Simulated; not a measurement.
How long does CCSD(T) take for Ag2Cu?

Ag2Cu has 3 atoms, and is taken here as neutral and with spin multiplicity 2. A run at the CCSD(T)/def2-TZVP level (125 basis functions) took 22 s, on 4 threads of an Intel Xeon at 2.6 GHz, building on an earlier run. Every run below took under a minute.

Neighbour distances: Ag–Cu 2.47 Å. Single points, run with an electronic-structure code. Settings: unrestricted; no search from other starts. Each run used 4 threads of an Intel Xeon at 2.6 GHz.

Method      Basis                      Energy (hartree)  Correlation energy (hartree)  Dipole (D)  Wall time  Notes
BLYP-D4     def2-TZVP (125 functions)  −1934.58492       –                             –           1.6 s      core potential; started from an earlier run
PBE-D4      def2-TZVP (125 functions)  −1934.32283       –                             –           1.4 s      core potential; started from an earlier run
r²SCAN-D4   def2-TZVP (125 functions)  −1934.61067       –                             0.54        3.3 s      core potential; started from an earlier run; also forces
HF          STO-3G (72 functions)      −11913.62632      –                             –           12 s
B3LYP-D4    def2-TZVP (125 functions)  −1934.69495       –                             –           2.5 s      core potential; started from an earlier run
LC-ωPBE     def2-TZVP (125 functions)  −1934.32294       –                             –           2.1 s      core potential; started from an earlier run
r²SCAN0-D4  def2-TZVP (125 functions)  −1934.47121       –                             –           4.1 s      core potential; started from an earlier run
PBE-QIDH    def2-TZVP (125 functions)  −1933.71671       –                             –           4.0 s      9 frozen orbitals; core potential; started from an earlier run
RPA@PBE     def2-TZVP (125 functions)  −1932.85741       −1.77785                      –           2.9 s      9 frozen orbitals; core potential; started from an earlier run
CCSD(T)     def2-TZVP (125 functions)  −1932.48573       −1.31023                      –           22 s       9 frozen orbitals; core potential; started from an earlier run

No ratio to PBE-D4/def2-TZVP is drawn for the higher levels, because of different settings or a start from an earlier run. ⟨S²⟩ of the unrestricted determinant reaches 4.04, against 0.75 for a pure spin state.

The CCSD(T)/def2-TZVP run was launched with:
    dft run in.yaml --threads 4 --pin off --events-out ev --progress --plain --max-ram 3916MiB

Times are wall-clock times, each measured once on a host shared with other jobs, which makes it rough. The program was a development build of December 2026, and later builds may differ in speed. Results belong to these settings; their convergence is not shown here.
